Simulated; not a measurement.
SiH2SOBrCl at 11 levels of theory: results, times and hardware

SiH2SOBrCl (SMILES O[Si](S)(Cl)Br) has 7 atoms, and is taken here as neutral and with spin multiplicity 1. A run at the CCSD(T)/def2-TZVPP level (233 basis functions) finished in 49 s, on 4 threads of an AMD EPYC 9R45 (Zen 5). Every run below took under a minute.

Neighbour distances include: Si–Br 2.21 Å, Si–Cl 2.04 Å, Si–S 2.10 Å, Si–O 1.62 Å. Single points, run with an electronic-structure code. Each run used 4 threads of an AMD EPYC 9R45 (Zen 5).

Method        Basis                       Energy (hartree)  Correlation energy (hartree)  HOMO–LUMO gap (eV)  Dipole (D)  Wall time  Notes
LDA           def2-TZVPP (233 functions)  −3790.62943       –                             5.16                –           0.60 s
BLYP-D4       def2-TZVPP (233 functions)  −3798.75285       –                             5.20                –           0.95 s
B97M-V        def2-TZVPP (233 functions)  −3797.95535       –                             5.99                –           2.8 s
r²SCAN-D4     def2-TZVPP (233 functions)  −3798.60584       –                             5.85                0.62        1.9 s      also forces
CAM-B3LYP-D4  def2-TZVPP (233 functions)  −3798.87323       –                             9.88                –           1.9 s
HSE06-D4      def2-TZVPP (233 functions)  −3797.93421       –                             6.68                –           1.8 s
PBE0-D4       def2-TZVPP (233 functions)  −3797.95477       –                             7.45                –           1.6 s
PBE-QIDH      def2-TZVPP (233 functions)  −3797.37828       –                             –                   –           2.4 s      25 frozen orbitals
MP2           def2-QZVPP (416 functions)  −3796.14023       −1.37825                      –                   –           7.5 s      25 frozen orbitals
RPA@PBE       def2-TZVPP (233 functions)  −3796.16658       −1.55852                      –                   –           1.8 s      25 frozen orbitals
CCSD(T)       def2-TZVPP (233 functions)  −3795.75062       −1.07467                      –                   –           49 s       25 frozen orbitals

At the same numerical settings on the same kind of machine, PBE-QIDH/def2-TZVPP took about 0.85 times as long as B97M-V/def2-TZVPP, RPA@PBE/def2-TZVPP about 0.64 times and CCSD(T)/def2-TZVPP about 17 times. A ratio under one can come from fewer iterations or a quieter host. No ratio to B97M-V/def2-TZVPP is drawn for MP2/def2-QZVPP, since the runs differ in settings.

The CCSD(T)/def2-TZVPP run was launched with:
    dft run in.yaml --threads 4 --pin off --events-out ev --progress --plain --max-ram 10444MiB

Times are wall-clock times, each measured once on a host shared with other jobs, which makes it rough. The times of the program are those of a development build of December 2026. Unless noted, its times include a search for a lower state from other starts. Results belong to these settings; their convergence is not shown here.
